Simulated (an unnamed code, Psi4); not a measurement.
The cost of calculations on BHO2

BHO2 has 4 atoms, and is taken here with a charge of −1 and with spin multiplicity 2. A run at the CCSD(T)/def2-TZVPD level (126 basis functions) finished in 7.5 s in the unnamed code, on 4 threads of an Arm Neoverse V2, building on an earlier run.

Neighbour distances: B–O 1.21 to 1.32 Å, O–H 0.96 Å. Single points, run with the unnamed code. Settings: def2-TZVPD (126 functions); unrestricted. Hardware for each run: 4 threads of an Arm Neoverse V2.

Method     Energy (hartree)  Correlation energy (hartree)  Wall time  Notes
PBE-D4     −175.86390        –                             1.9 s      no search from other starts; started from an earlier run
r²SCAN-D4  −175.96358        –                             3.4 s      no search from other starts; started from an earlier run
PBE0-D4    −175.85843        –                             2.2 s
CCSD(T)    −175.72864        −0.59176                      7.5 s      3 frozen orbitals; no search from other starts; started from an earlier run

No ratio to PBE-D4 is drawn for r²SCAN-D4, PBE0-D4 or CCSD(T), because of different settings or a start from an earlier run. The highest filled level lies above zero in at least one run, where the extra charge is then held only by the finite basis.

Neighbour distances: B–O 1.21 to 1.32 Å, O–H 0.96 Å. Single points, computed with Psi4 1.11. Settings: unrestricted. Each run used 1 thread of an Intel Xeon 6975P-C (Granite Rapids).

Method   Basis                            Energy (hartree)  Correlation energy (hartree)  Notes
MP2      aug-cc-pV(T+d)Z (161 functions)  −175.71943        −0.57591                      3 frozen orbitals; density fitting; density fitting for correlation
CCSD(T)  pcseg-1 (47 functions)           −175.42004        −0.47926                      no frozen orbitals

The highest filled level lies above zero in at least one run, where the extra charge is then held only by the finite basis.

The CCSD(T)/def2-TZVPD run was launched with:
    dft run in.yaml --threads 4 --pin off --events-out ev --progress --plain --max-ram 3916MiB

Each time is the wall time of a single run on a shared host, where other jobs can slow it. The times of the unnamed code are those of a development build of December 2026. Unless noted, its times include a search for a lower state from other starts. Results belong to these settings; their convergence is not shown here.
